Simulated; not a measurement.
# What PBE and RPA@PBE cost for Cu3

Cu3 has 3 atoms, and is taken here with a charge of −1 and with spin multiplicity 5, which need not be its ground state. A run at the RPA@PBE/def2-TZVPD level (144 basis functions) finished in 75 s, on 4 threads of an Arm Neoverse N1, building on an earlier run. Every run below took under five minutes.

Neighbour distances: Cu–Cu 2.43 Å. Single points, run with an electronic-structure code. Settings: unrestricted; no search from other starts. Hardware for each run: 4 threads of an Arm Neoverse N1.

| Method | Basis | Energy (hartree) | Correlation energy (hartree) | Wall time | Notes |
| --- | --- | --- | --- | --- | --- |
| PBE-D4 | def2-TZVPD (144 functions) | −4920.77508 | – | 36 s | started from an earlier run |
| revPBE-D4 | def2-TZVPD (144 functions) | −4921.21164 | – | 25 s | started from an earlier run |
| r²SCAN-D4 | def2-TZVPD (144 functions) | −4921.45311 | – | 34 s | started from an earlier run |
| HF | STO-3G (54 functions) | −4861.55757 | – | 12 s |  |
| BHLYP-D4 | def2-TZVPD (144 functions) | −4921.29429 | – | 1.7 min | started from an earlier run |
| LC-ωPBE | def2-TZVPD (144 functions) | −4920.83008 | – | 63 s | started from an earlier run |
| PBE0-D4 | def2-TZVPD (144 functions) | −4920.75209 | – | 1.8 min | started from an earlier run |
| RPA@PBE | def2-TZVPD (144 functions) | −4918.17654 | −1.62625 | 75 s | 27 frozen orbitals; started from an earlier run |

No ratio to PBE-D4/def2-TZVPD is drawn for the higher levels, because of a start from an earlier run. The highest filled level lies above zero in at least one run, where the extra charge is then held only by the finite basis. ⟨S²⟩ of the unrestricted determinant reaches 9.99, against 6.00 for a pure spin state.

The RPA@PBE/def2-TZVPD run was launched with `dft run in.yaml --threads 4 --pin off --events-out ev --progress --plain --max-ram 3916MiB`.

Times are wall-clock times, each measured once on a host shared with other jobs, which makes it rough. The times of the program are those of a development build of December 2026. Results belong to these settings; their convergence is not shown here.
